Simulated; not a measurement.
# C2H5AlClF: results and run times by method

C2H5AlClF (SMILES [CH3][Al]([F])[CH2]Cl) has 10 atoms, and is taken here as neutral and with spin multiplicity 1. A run at the r²SCAN-D4/def2-SVP level (103 basis functions) needed 1.3 s, on 2 threads of an Intel Xeon Platinum 8488C (Sapphire Rapids). Every run below took under ten seconds.

Neighbour distances: C–Cl 1.80 Å, Al–F 1.65 Å, Al–C 1.98 to 2.02 Å, C–H 1.09 Å. Single points, run with an electronic-structure code. Each one ran with 2 threads of an Intel Xeon Platinum 8488C (Sapphire Rapids).

| Method | Basis | Energy (hartree) | HOMO–LUMO gap (eV) | Wall time | Notes |
| --- | --- | --- | --- | --- | --- |
| r²SCAN-D4 | def2-SVP (103 functions) | −881.26470 | 5.24 | 1.3 s | no search from other starts |
| HF | STO-3G (38 functions) | −869.43099 | – | 0.16 s |  |

No cost ratio is given, since the runs differ in settings.

The r²SCAN-D4/def2-SVP run was launched with `dft run input.yaml --threads 2 --pin off --max-ram 5220MiB --events-out events.jsonl --progress --plain --runs-dir runs`.

Each time is the wall time of a single run on a shared host, where other jobs can slow it. The program was a development build of December 2026, and later builds may differ in speed. Unless noted, its times include a search for a lower state from other starts. The results hold for the settings shown, and need not be converged.
